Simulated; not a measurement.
# ZnNHO: results and run times by method

ZnNHO has 4 atoms, and is taken here as neutral and with spin multiplicity 1. A run at the r²SCAN-D4/def2-SVP level (64 basis functions) took 0.99 s, on 2 threads of an Arm Neoverse V1. Every run below took under ten seconds.

Neighbour distances: Zn–O 1.98 Å, N–O 1.26 Å, N–H 1.04 Å. Single points, run with an electronic-structure code. Each run used 2 threads of an Arm Neoverse V1.
- r²SCAN-D4 (def2-SVP, 64 functions; no search from other starts): 0.99 s; energy −1909.40501 hartree
- HF (STO-3G, 29 functions): 0.58 s; energy −1885.24665 hartree

No ratio is drawn from the two times, since the runs differ in settings.

The r²SCAN-D4/def2-SVP run was launched with `dft run input.yaml --threads 2 --pin off --max-ram 4350MiB --events-out events.jsonl --progress --plain --runs-dir runs`.

Times are wall-clock times, each measured once on a shared host, where other jobs can slow it. The program was a development build of December 2026, and later builds may differ in speed. Unless noted, its times include a search for a lower state from other starts. The results hold for the settings shown, and need not be converged.
